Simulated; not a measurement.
# How long does HSE06 take for RuZn47O48?

The system is a supercell of composition RuZn47O48. A run at the HSE06 level (96 atoms, 1×1×1 k mesh) took 28 s, on one NVIDIA H100 GPU and 4 threads of an AMD EPYC 7R13 (Zen 3), building on an earlier run.

Cell: 96 atoms, edges of 11.362, 11.362 and 10.588 Å, angles of 90°, 90° and 120°, 12.33 Å³ per atom. Single points with forces, computed with an electronic-structure code. Settings: a 1×1×1 k mesh; no spin polarisation. Each one ran with one NVIDIA H100 GPU and 4 threads of an AMD EPYC 7R13 (Zen 3).
- PBE (plane waves to 420 eV with PAW (an earlier set); started from an earlier run): 7.8 s; gap 1.00 eV, largest force 0.028 eV/Å
- r²SCAN (plane waves to 500 eV with PAW (an earlier set)): 10 s; gap 0.80 eV, largest force 0.066 eV/Å
- HSE06 (plane waves to 420 eV with PAW (an earlier set); started from an earlier run; also populations and analysis of states): 28 s; gap 0.94 eV, largest force 0.629 eV/Å

No ratio to PBE is drawn for r²SCAN or HSE06, since the runs differ in settings. From PBE to HSE06 the gap goes from 1.00 to 0.94 eV. At one k point in this cell, the results of HSE06 may be off.

Each time is the wall time of a single run on a shared host, where other jobs can slow it. Other jobs may have used the GPU too. The program was a development build of December 2026, and later builds may differ in speed. Gaps lie between the cell's highest filled and lowest empty level on the k mesh. The results hold for the settings shown, and need not be converged.
